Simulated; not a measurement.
# Al24HO36Cl: results and run times by method

The system is a slab of composition Al24HO36Cl. A run at the HSE06-D3(BJ) level (62 atoms, 1×1×1 k mesh) took 6.6 s, on one NVIDIA H100 GPU and 4 threads of an AMD EPYC 7R13 (Zen 3).

Cell: 62 atoms, edges of 9.518, 9.518 and 21.506 Å, angles of 90°, 90° and 120°. Single points, run with an electronic-structure code. Settings: a 1×1×1 k mesh; no spin polarisation. Each run used one NVIDIA H100 GPU and 4 threads of an AMD EPYC 7R13 (Zen 3).

| Method | Basis | Gap (eV) | Largest force (eV/Å) | Wall time | Notes |
| --- | --- | --- | --- | --- | --- |
| PBE-D3(BJ) | PAW, 420 eV | 0.66 | 6.156 | 2.3 s | also forces |
| r²SCAN+rVV10 | PAW, 500 eV | 0.81 | 7.284 | 11 s | also forces |
| HSE06-D3(BJ) | PAW, 420 eV | 1.66 | – | 6.6 s |  |

No ratio to PBE-D3(BJ) is drawn for r²SCAN+rVV10 or HSE06-D3(BJ), since the runs differ in settings. The gap is 1.00 eV wider with HSE06-D3(BJ) than with PBE-D3(BJ). The forces show that the atoms are well away from equilibrium.

Times are wall-clock times, each measured once on a host shared with other jobs, which makes it rough. Other jobs may have used the GPU too. The times of the program are those of a development build of December 2026. Gaps lie between the cell's highest filled and lowest empty level on the k mesh. The 1×1×1 mesh is coarse, and a denser one would cost more. Results belong to these settings; their convergence is not shown here.
